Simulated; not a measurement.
# Timings for C3H9BSSi: r²SCAN, CCSD(T) and more

C3H9BSSi (SMILES [SiH3]SBC1CC1) has 15 atoms, and is taken here as neutral and with spin multiplicity 1. A run at the CCSD(T)/def2-SVP level (137 basis functions) finished in 14 s, on 4 threads of an Arm Neoverse V2. Every run below took under a minute.

Neighbour distances include: Si–S 2.17 Å, B–S 1.82 Å, C–C 1.49 to 1.54 Å, B–C 1.55 Å. Single points, run with an electronic-structure code. Each one ran with 4 threads of an Arm Neoverse V2.

| Method | Basis | Energy (hartree) | Correlation energy (hartree) | Wall time | Notes |
| --- | --- | --- | --- | --- | --- |
| MP2 | def2-TZVPP (334 functions) | −830.99018 | −0.90967 | 6.6 s | 14 frozen orbitals |
| CCSD(T) | def2-SVP (137 functions) | −830.52405 | −0.83447 | 14 s | 14 frozen orbitals |

No cost ratio is given, since the runs differ in settings.

Another geometry was used too. Neighbour distances include: Si–S 2.15 Å, B–S 1.78 Å, C–C 1.48 to 1.52 Å, B–C 1.55 Å. Single point, run with an electronic-structure code. Settings: def2-SVP (137 functions); no search from other starts. r²SCAN-D4 took 1.7 s on 4 threads of an Arm Neoverse V2. Result: energy −831.81678 hartree.

The CCSD(T)/def2-SVP run was launched with `dft run input.yaml --threads 4 --pin off --max-ram 7830MiB --events-out events.jsonl --progress --plain --runs-dir runs`.

Times are wall-clock times, each measured once on a host shared with other jobs, which makes it rough. The program was a development build of December 2026, and later builds may differ in speed. Unless noted, its times include a search for a lower state from other starts. Results belong to these settings; their convergence is not shown here.
